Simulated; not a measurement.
How long does HSE06 take for CaGa63HO96?

The system is a supercell of composition CaGa63HO96. A run at the HSE06 level (161 atoms, 1×1×1 k mesh) needed 69 s, on one NVIDIA H100 GPU and 4 threads of an AMD EPYC 7R13 (Zen 3), building on an earlier run. Every run below took under five minutes.

Cell: 161 atoms, edges of 12.456, 12.333 and 11.754 Å, angles of 90°, 103.7° and 90°, 10.90 Å³ per atom. Single points with forces, run with an electronic-structure code. Settings: no spin polarisation. Each one ran with one NVIDIA H100 GPU and 4 threads of an AMD EPYC 7R13 (Zen 3).

Method  Basis                         k mesh         Gap (eV)  Largest force (eV/Å)  Wall time  Notes
PBE     PAW (an earlier set), 420 eV  2×2×2 shifted  2.64      0.025                 41 s       started from an earlier run; also populations and analysis of states
r²SCAN  PAW (an earlier set), 500 eV  1×1×1          2.67      0.331                 6.1 s
HSE06   PAW (an earlier set), 420 eV  1×1×1          3.81      0.508                 69 s       started from an earlier run; also populations and analysis of states

No ratio to PBE is drawn for r²SCAN or HSE06, since the runs differ in settings.

Times are wall-clock times, each measured once on a shared host, where other jobs can slow it. Other jobs may have used the GPU too. The times of the program are those of a development build of December 2026. Gaps lie between the cell's highest filled and lowest empty level on the k mesh. The results hold for the settings shown, and need not be converged.
